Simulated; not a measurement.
# The cost of calculations on CH2GeOSn

CH2GeOSn has 6 atoms, and is taken here as neutral and with spin multiplicity 1. A run at the r²SCAN-D4/def2-SVP level (96 basis functions) needed 3.9 s, on 1 thread of an Arm Neoverse V1. Every run below took under ten seconds.

Neighbour distances include: Sn–O 2.39 Å, Sn–C 2.22 Å, Ge–O 1.78 Å, Ge–C 1.92 Å. Single points, run with an electronic-structure code. Each one ran with 1 thread of an Arm Neoverse V1.
- r²SCAN-D4 (def2-SVP, 96 functions; no search from other starts; core potential): 3.9 s; energy −2405.41850 hartree
- HF (STO-3G, 57 functions): 1.1 s; energy −8127.35099 hartree

No ratio is drawn from the two times, since the runs differ in settings.

The r²SCAN-D4/def2-SVP run was launched with `dft run input.yaml --threads 1 --pin off --max-ram 2610MiB --events-out events.jsonl --progress --plain --runs-dir runs`.

Times are wall-clock times, each measured once on a host shared with other jobs, which makes it rough. The times of the program are those of a development build of December 2026. Unless noted, its times include a search for a lower state from other starts. Results belong to these settings; their convergence is not shown here.
